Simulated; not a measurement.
# The cost of calculations on Li3N

Li3N has 4 atoms, and is taken here with a charge of −1 and with spin multiplicity 4, which need not be its ground state. A run at the CCSD(T)/def2-TZVPPD level (103 basis functions) needed 14 s, on 4 threads of an AMD EPYC 7571, building on an earlier run. Every run below took under a minute.

Neighbour distances: Li–N 1.85 Å, Li–Li 2.99 Å. Single points, run with an electronic-structure code. Settings: unrestricted; no search from other starts. Each one ran with 4 threads of an AMD EPYC 7571.

| Method | Basis | Energy (hartree) | Correlation energy (hartree) | Wall time | Notes |
| --- | --- | --- | --- | --- | --- |
| BLYP-D4 | def2-TZVPD (88 functions) | −77.28735 | – | 2.0 s | started from an earlier run |
| PBE-D4 | def2-TZVPD (88 functions) | −77.16861 | – | 1.6 s | started from an earlier run |
| B97M-V | def2-TZVPD (88 functions) | −77.35607 | – | 17 s | started from an earlier run |
| r²SCAN-D4 | def2-TZVPD (88 functions) | −77.25338 | – | 6.0 s | started from an earlier run |
| HF | 6-31G (36 functions) | −76.74544 | – | 0.35 s |  |
| B3LYP-D4 | def2-TZVPD (88 functions) | −77.32620 | – | 3.2 s | started from an earlier run |
| LC-ωPBE | def2-TZVPD (88 functions) | −77.20940 | – | 6.0 s | started from an earlier run |
| r²SCAN0-D4 | def2-TZVPD (88 functions) | −77.24018 | – | 6.0 s | started from an earlier run |
| MP2 | def2-TZVPD (88 functions) | −77.09806 | −0.29999 | 0.75 s | 1 frozen orbital; started from an earlier run |
| RPA@PBE | def2-TZVPD (88 functions) | −77.35208 | −0.57944 | 2.4 s | 1 frozen orbital; started from an earlier run |
| CCSD(T) | def2-TZVPPD (103 functions) | −77.13679 | −0.33808 | 14 s | 1 frozen orbital; started from an earlier run |

No ratio to PBE-D4/def2-TZVPD is drawn for the higher levels, because of different settings or a start from an earlier run. The highest filled level lies above zero in at least one run, where the extra charge is then held only by the finite basis. ⟨S²⟩ of the unrestricted determinant reaches 4.61, against 3.75 for a pure spin state.

The CCSD(T)/def2-TZVPPD run was launched with `dft run in.yaml --threads 4 --pin off --events-out ev --progress --plain --max-ram 3916MiB`.

Each time is the wall time of a single run on a host shared with other jobs, which makes it rough. The program was a development build of December 2026, and later builds may differ in speed. The results hold for the settings shown, and need not be converged.
